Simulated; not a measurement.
# How long does CCSD(T) take for C4H7NSSi?

C4H7NSSi (SMILES Nc1cscc1[SiH3]) has 14 atoms, and is taken here as neutral and with spin multiplicity 1. A run at the CCSD(T)/def2-SVP level (141 basis functions) took 30 s, on 2 threads of an Intel Xeon Platinum 8488C (Sapphire Rapids). Every run below took under a minute.

Neighbour distances include: C–S 1.73 to 1.74 Å, Si–C 1.87 Å, C–N 1.40 Å, C–C 1.39 to 1.45 Å. Single points, computed with an electronic-structure code. Each run used 2 threads of an Intel Xeon Platinum 8488C (Sapphire Rapids).
- MP2 (def2-TZVPP, 337 functions; 15 frozen orbitals): 17 s; energy −897.68788 hartree, correlation energy −1.15090 hartree
- CCSD(T) (def2-SVP, 141 functions; 15 frozen orbitals): 30 s; energy −897.08577 hartree, correlation energy −1.02602 hartree

No ratio is drawn from the two times, since the runs differ in settings.

Another geometry was used too. Neighbour distances include: C–S 1.72 Å, Si–C 1.87 Å, C–N 1.39 Å, C–C 1.36 to 1.43 Å. Single point, run with an electronic-structure code. Settings: def2-SVP (141 functions); no search from other starts. r²SCAN-D4 took 3.0 s on 2 threads of an Intel Xeon Platinum 8488C (Sapphire Rapids). Result: energy −898.51617 hartree, HOMO–LUMO gap 3.92 eV.

The CCSD(T)/def2-SVP run was launched with `dft run input.yaml --threads 2 --pin off --max-ram 5220MiB --events-out events.jsonl --progress --plain --runs-dir runs`.

Each time is the wall time of a single run on a shared host, where other jobs can slow it. The program was a development build of December 2026, and later builds may differ in speed. Unless noted, its times include a search for a lower state from other starts. Results belong to these settings; their convergence is not shown here.
